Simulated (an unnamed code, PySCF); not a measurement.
# CH8B2N2: results and run times by method

CH8B2N2 (SMILES BNCBN) has 13 atoms, and is taken here as neutral and with spin multiplicity 1.

Neighbour distances include: C–N 1.46 Å, B–N 1.37 to 1.38 Å, B–C 1.60 Å, N–H 1.01 Å. Single points, computed with the unnamed code. Each one ran with 2 threads of an Intel Xeon at 2.7 GHz.
- r²SCAN-D4 (def2-SVP, 110 functions; no search from other starts): 3.3 s; energy −201.91660 hartree
- HF (STO-3G, 33 functions): 0.29 s; energy −198.37611 hartree

No ratio is drawn from the two times, since the runs differ in settings.

Neighbour distances include: C–N 1.46 Å, B–N 1.37 to 1.38 Å, B–C 1.60 Å, N–H 1.01 Å. NMR calculation with field gradients and fields on a grid, computed with PySCF 2.14.0 (with in-house routines). Settings: pcSseg-1 (125 functions); density fitting; PBE0. Result: mean C shielding 138.3 ppm, mean H shielding 27.39 ppm, HOMO–LUMO gap 7.83 eV.

The r²SCAN-D4/def2-SVP run was launched with `dft run input.yaml --threads 2 --pin off --max-ram 4350MiB --events-out events.jsonl --progress --plain --runs-dir runs`.

Each time is the wall time of a single run on a host shared with other jobs, which makes it rough. The unnamed code was a development build of December 2026, and later builds may differ in speed. Unless noted, its times include a search for a lower state from other starts. Results belong to these settings; their convergence is not shown here.
